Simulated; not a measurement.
# How long does r²SCAN take for ScB12?

The system is a crystal of composition ScB12. A relaxation of cell and atoms at the r²SCAN level (13 atoms, 10×10×10 k mesh) finished in 1.8 min, on 1 thread of an Arm Neoverse V1. Every run below took under five minutes.

Starting cell: 13 atoms, space group Fm-3m, edges of 5.234 Å, angles of 60°, 7.80 Å³ per atom. Relaxations of cell and atoms, run with an electronic-structure code. Settings: a 10×10×10 k mesh; no spin polarisation. Hardware for each run: 1 thread of an Arm Neoverse V1.
- PBE (plane waves to 420 eV with PAW; also fields on a grid): 76 s; relaxed volume 7.82 Å³/atom, no gap
- r²SCAN (plane waves to 500 eV with PAW): 1.8 min; relaxed volume 7.79 Å³/atom, no gap

No ratio is drawn from the two times, since the runs differ in settings.

The r²SCAN run was launched with `dft run input.yaml --threads 1 --pin off --max-ram 2560MiB --backend cpu --events-out ev --progress --plain --runs-dir out`.

Each time is the wall time of a single run on a host shared with other jobs, which makes it rough. The times of the program are those of a development build of December 2026. Results belong to these settings; their convergence is not shown here.
